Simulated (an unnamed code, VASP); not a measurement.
# Timings for TiHgS3: PBEsol and r²SCAN

The system is a crystal of composition TiHgS3. A relaxation of cell and atoms at the r²SCAN+rVV10 level (10 atoms, 4×4×4 k mesh) took 97 s in the unnamed code, on 4 threads of an Arm Neoverse V2.

Starting cell: 10 atoms, space group R3c, edges of 6.673 Å, angles of 57.1°, 19.60 Å³ per atom. Relaxation of cell and atoms, run with the unnamed code. Further output: fields on a grid. Settings: plane waves to 500 eV with PAW; a 4×4×4 k mesh; no spin polarisation. r²SCAN+rVV10 took 97 s on 4 threads of an Arm Neoverse V2. Result: relaxed volume 20.02 Å³/atom, gap 0.46 eV.

The cell is the same as at the start above. Single point with forces and stress, run with VASP 6.6.1. Settings: plane waves to 500 eV with PAW (Hg, S, Ti_sv); a 4×4×4 k mesh; no spin polarisation; PBEsol. Result: gap 0.20 eV, pressure 0.2 GPa, largest force 0.047 eV/Å.

The r²SCAN+rVV10 run was launched with `dft run input.yaml --threads 4 --pin off --max-ram 4608MiB --backend cpu --events-out ev --progress --plain --runs-dir out`.

Times are wall-clock times, each measured once on a shared host, where other jobs can slow it. The unnamed code was a development build of December 2026, and later builds may differ in speed. Gaps are read on the k mesh, which can miss the band edges. The results hold for the settings shown, and need not be converged.
